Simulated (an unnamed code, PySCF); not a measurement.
# How long does CCSD(T) take for C5H6F?

C5H6F (SMILES Cc1c(C)[c+]1F) has 12 atoms, and is taken here with a charge of +1 and with spin multiplicity 1. A run at the CCSD(T)/def2-SVP level (114 basis functions) finished in 17 s in the unnamed code, on 2 threads of an Intel Xeon at 2.7 GHz.

Neighbour distances: C–F 1.28 Å, C–C 1.38 to 1.44 Å, C–H 1.09 to 1.10 Å. Single points with forces, computed with PySCF 2.14.0. Hardware for each run: 1 thread of an Intel Xeon at 2.5 GHz (Skylake/Cascade Lake).

| Method | Basis | Energy (hartree) | HOMO–LUMO gap (eV) | Notes |
| --- | --- | --- | --- | --- |
| PBE | 6-31G (66 functions) | −293.20572 | 6.15 |  |
| TPSS | 6-311+G** (168 functions) | −293.76207 | 6.36 |  |
| HF | def2-SVP (114 functions) | −291.72722 | 15.72 |  |
| B3LYP | 6-31G* (102 functions) | −293.63644 | 8.14 | Cartesian functions |
| PBE0 | def2-SVP (114 functions) | −293.09190 | 8.54 |  |

Another geometry was used too. Neighbour distances: C–F 1.27 Å, C–C 1.37 to 1.47 Å, C–H 1.10 Å. Single points, computed with the unnamed code. Each run used 2 threads of an Intel Xeon at 2.7 GHz.

| Method | Basis | Energy (hartree) | Correlation energy (hartree) | Wall time | Notes |
| --- | --- | --- | --- | --- | --- |
| MP2 | def2-TZVPP (270 functions) | −293.08378 | −1.01154 | 10 s | 6 frozen orbitals |
| CCSD(T) | def2-SVP (114 functions) | −292.62544 | −0.89417 | 17 s | 6 frozen orbitals |

No ratio is drawn from the two times, since the runs differ in settings.

The CCSD(T)/def2-SVP run was launched with `dft run input.yaml --threads 2 --pin off --max-ram 4350MiB --events-out events.jsonl --progress --plain --runs-dir runs`.

Each time is the wall time of a single run on a host shared with other jobs, which makes it rough. The times of the unnamed code are those of a development build of December 2026. Unless noted, its times include a search for a lower state from other starts. Results belong to these settings; their convergence is not shown here.
